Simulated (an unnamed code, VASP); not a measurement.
# How long does r²SCAN take for Ru2B?

The system is a crystal of composition Ru2B. A run at the r²SCAN level (6 atoms, 8×8×8 k mesh) finished in 12 min in VASP, with 1 MPI rank on an Intel Xeon Platinum 8259CL (Cascade Lake).

Starting cell: 6 atoms, space group Fd-3m, edges of 4.368 Å, angles of 60°, 9.82 Å³ per atom. Relaxation of cell and atoms, run with the unnamed code. Settings: plane waves to 420 eV with PAW; a 5×5×5 k mesh; no spin polarisation; PBE. Result: relaxed volume 14.18 Å³/atom, no gap.

Another cell: 6 atoms, space group Fd-3m, edges of 5.037 Å, angles of 60°, 15.06 Å³ per atom. Single point, run with VASP 6.6.1. Settings: plane waves to 550 eV with PAW (B, Ru_pv); an 8×8×8 k mesh; no spin polarisation. r²SCAN took 12 min with 1 MPI rank on an Intel Xeon Platinum 8259CL (Cascade Lake). Result: no gap, pressure −12.2 GPa.

The time of r²SCAN includes a first step with PBE, which took 2.9 min.

Each step of the r²SCAN run was launched with `mpirun -np 1 vasp_std > vasp.out`.

Times are wall-clock times, each measured once on a host shared with other jobs, which makes it rough. Results belong to these settings; their convergence is not shown here.
